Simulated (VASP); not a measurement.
# Sn2Te: results and run times by method

The system is a crystal of composition Sn2Te. A run at the r²SCAN level (6 atoms, 8×8×4 k mesh) needed 25 min in VASP, with 1 MPI rank on an AMD EPYC (Zen 3).

Cell: 6 atoms, space group P4/nmm, edges of 4.486, 4.486 and 9.216 Å, angles of 90°, 30.92 Å³ per atom. Single points with forces and stress, computed with VASP 6.6.1. Settings: an 8×8×4 k mesh; no spin polarisation.
- PBE (plane waves to 520 eV with PAW (Sn_d, Te)): 4.9 min with 1 MPI rank on an AMD EPYC (Zen 5); no gap, pressure 0.0 GPa, largest force 0.007 eV/Å
- r²SCAN (plane waves to 550 eV with PAW (Sn_d, Te)): 25 min with 1 MPI rank on an AMD EPYC (Zen 3); no gap, pressure −0.8 GPa, largest force 0.168 eV/Å

No cost ratio is given, since the runs differ in hardware and settings. The time of r²SCAN includes a first step with PBE, which took 5.8 min.

Each step of the r²SCAN run was launched with `mpirun -np 1 vasp_std > vasp.out`.

Each time is the wall time of a single run on a host shared with other jobs, which makes it rough. The results hold for the settings shown, and need not be converged.
